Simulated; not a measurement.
# C4H6F3NSi at 3 levels of theory: results, times and hardware

C4H6F3NSi (SMILES C[SiH2]C(C#N)C(F)(F)F) has 15 atoms, and is taken here as neutral and with spin multiplicity 1. A run at the CCSD(T)/def2-SVP level (160 basis functions) took 3.2 min, on 2 threads of an Intel Xeon at 2.5 GHz (Skylake/Cascade Lake). Every run below took under five minutes.

Neighbour distances include: Si–C 1.87 to 1.94 Å, C–F 1.34 Å, C–N 1.16 Å, C–C 1.45 to 1.52 Å. Single points, computed with an electronic-structure code. Each one ran with 2 threads of an Intel Xeon at 2.5 GHz (Skylake/Cascade Lake).

| Method | Basis | Energy (hartree) | Correlation energy (hartree) | Wall time | Notes |
| --- | --- | --- | --- | --- | --- |
| MP2 | def2-TZVPP (374 functions) | −798.60763 | −1.70408 | 68 s | 13 frozen orbitals |
| CCSD(T) | def2-SVP (160 functions) | −797.62141 | −1.43212 | 3.2 min | 13 frozen orbitals |

No ratio is drawn from the two times, since the runs differ in settings.

Another geometry was used too. Neighbour distances include: Si–C 1.89 to 1.95 Å, C–F 1.34 to 1.35 Å, C–N 1.14 Å, C–C 1.43 to 1.51 Å. Single point, run with an electronic-structure code. Settings: def2-SVP (160 functions); no search from other starts. r²SCAN-D4 took 7.2 s on 2 threads of an Intel Xeon at 2.5 GHz (Skylake/Cascade Lake). Result: energy −799.06511 hartree, HOMO–LUMO gap 7.65 eV.

The CCSD(T)/def2-SVP run was launched with `dft run input.yaml --threads 2 --pin off --max-ram 5220MiB --events-out events.jsonl --progress --plain --runs-dir runs`.

Each time is the wall time of a single run on a host shared with other jobs, which makes it rough. The program was a development build of December 2026, and later builds may differ in speed. Unless noted, its times include a search for a lower state from other starts. The results hold for the settings shown, and need not be converged.
